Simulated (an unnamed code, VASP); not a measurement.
# Timings for WSe2: PBEsol and r²SCAN

The system is a crystal of composition WSe2. A relaxation of cell and atoms at the r²SCAN+rVV10 level (6 atoms, 4×4×8 k mesh) took 1.7 h in VASP, with 1 MPI rank on an AMD EPYC (Zen 5).

Starting cell: 6 atoms, space group Pnnm, edges of 5.573, 6.290 and 3.235 Å, angles of 90°, 18.90 Å³ per atom. Relaxation of cell and atoms, computed with VASP 6.6.1. Settings: plane waves to 550 eV with PAW (Se, W_sv); a 4×4×8 k mesh; no spin polarisation. r²SCAN+rVV10 took 1.7 h with 1 MPI rank on an AMD EPYC (Zen 5). Result: relaxed volume 19.46 Å³/atom, no gap.

The time of r²SCAN+rVV10 includes a first relaxation with PBE, which took 18 min.

Starting cell: 6 atoms, space group Pnnm, edges of 5.780, 5.894 and 3.849 Å, angles of 90°, 21.85 Å³ per atom. Relaxation of cell and atoms, computed with the unnamed code. Settings: plane waves to 420 eV with PAW; a 4×4×6 k mesh; no spin polarisation; PBEsol. Result: relaxed volume 18.90 Å³/atom, no gap.

Each step of the r²SCAN+rVV10 run was launched with `mpirun -np 1 vasp_std > vasp.out`.

Times are wall-clock times, each measured once on a host shared with other jobs, which makes it rough. Results belong to these settings; their convergence is not shown here.
